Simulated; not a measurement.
# The cost of calculations on CuCd36S36

The system is a supercell of composition CuCd36S36 with a charge of +1 per cell. A run at the HSE06 level (73 atoms, 1×1×1 shifted k mesh) took 38 s, on one NVIDIA H100 GPU and 4 threads of an AMD EPYC 7R13 (Zen 3). Every run below took under a minute.

Cell: 73 atoms, edges of 12.492, 12.492 and 13.535 Å, angles of 90°, 90° and 120°, 25.06 Å³ per atom. Single points with forces, run with an electronic-structure code. Settings: a 1×1×1 shifted k mesh; no spin polarisation. Each run used one NVIDIA H100 GPU and 4 threads of an AMD EPYC 7R13 (Zen 3).
- r²SCAN (plane waves to 500 eV with PAW (an earlier set)): 12 s; gap 2.65 eV, largest force 0.075 eV/Å
- HSE06 (plane waves to 420 eV with PAW (an earlier set)): 38 s; gap 3.39 eV, largest force 0.059 eV/Å

No ratio is drawn from the two times, since the runs differ in settings.

Times are wall-clock times, each measured once on a shared host, where other jobs can slow it. Other jobs may have used the GPU too. The program was a development build of December 2026, and later builds may differ in speed. Gaps lie between the cell's highest filled and lowest empty level on the k mesh. The results hold for the settings shown, and need not be converged.
